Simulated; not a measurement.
The cost of calculations on C8H6O

C8H6O (SMILES C#CC1=CC(=O)CC=C1) has 15 atoms, and is taken here as neutral and with spin multiplicity 1. A run at the CCSD(T)/def2-SVP level (156 basis functions) needed 53 s, on 4 threads of an Arm Neoverse V1. Every run below took under a minute.

Neighbour distances: C–O 1.22 Å, C–C 1.22 to 1.53 Å, C–H 1.07 to 1.11 Å. Single points, computed with an electronic-structure code. Each one ran with 4 threads of an Arm Neoverse V1.

Method   Basis                       Energy (hartree)  Correlation energy (hartree)  Wall time  Notes
MP2      def2-TZVPP (363 functions)  −382.81322        −1.46579                      14 s       9 frozen orbitals
CCSD(T)  def2-SVP (156 functions)    −382.22760        −1.30819                      53 s       9 frozen orbitals

No ratio is drawn from the two times, since the runs differ in settings.

Another geometry was used too. Neighbour distances: C–O 1.22 Å, C–C 1.20 to 1.52 Å, C–H 1.05 to 1.10 Å. Single point, run with an electronic-structure code. Settings: def2-SVP (156 functions); no search from other starts. r²SCAN-D4 took 2.1 s on 4 threads of an Arm Neoverse V1. Result: energy −383.08496 hartree.

The CCSD(T)/def2-SVP run was launched with:
    dft run input.yaml --threads 4 --pin off --max-ram 7830MiB --events-out events.jsonl --progress --plain --runs-dir runs

Each time is the wall time of a single run on a host shared with other jobs, which makes it rough. The program was a development build of December 2026, and later builds may differ in speed. Unless noted, its times include a search for a lower state from other starts. The results hold for the settings shown, and need not be converged.
